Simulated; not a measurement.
# What PBE and r²SCAN cost for TiF3

The system is a periodic cell of composition TiF3. A relaxation of cell and atoms at the r²SCAN level (8 atoms, 9×9×9 k mesh) needed 3.2 min, on 4 threads of an Arm Neoverse V1.

Starting cell: 8 atoms, edges of 5.527 Å, angles of 60.4°, 15.06 Å³ per atom. Relaxations of cell and atoms, computed with an electronic-structure code. Further output: populations. Settings: a 9×9×9 k mesh; spin-polarised.
- PBE-D3(BJ) (plane waves to 420 eV with PAW): 5.0 min on 1 thread of an Arm Neoverse V2; relaxed volume 15.18 Å³/atom, no gap, net moment 2.00 μB
- r²SCAN (plane waves to 500 eV with PAW): 3.2 min on 4 threads of an Arm Neoverse V1; relaxed volume 14.97 Å³/atom, no gap, net moment 2.00 μB

No cost ratio is given, since the runs differ in hardware and settings.

The r²SCAN run was launched with `dft run input.yaml --threads 4 --pin off --max-ram 8192MiB --backend cpu --events-out ev --progress --plain --runs-dir out`.

Times are wall-clock times, each measured once on a shared host, where other jobs can slow it. The program was a development build of December 2026, and later builds may differ in speed. With spin, its times can include a search for a lower state. Some runs may not have reached the lowest state. The results hold for the settings shown, and need not be converged.
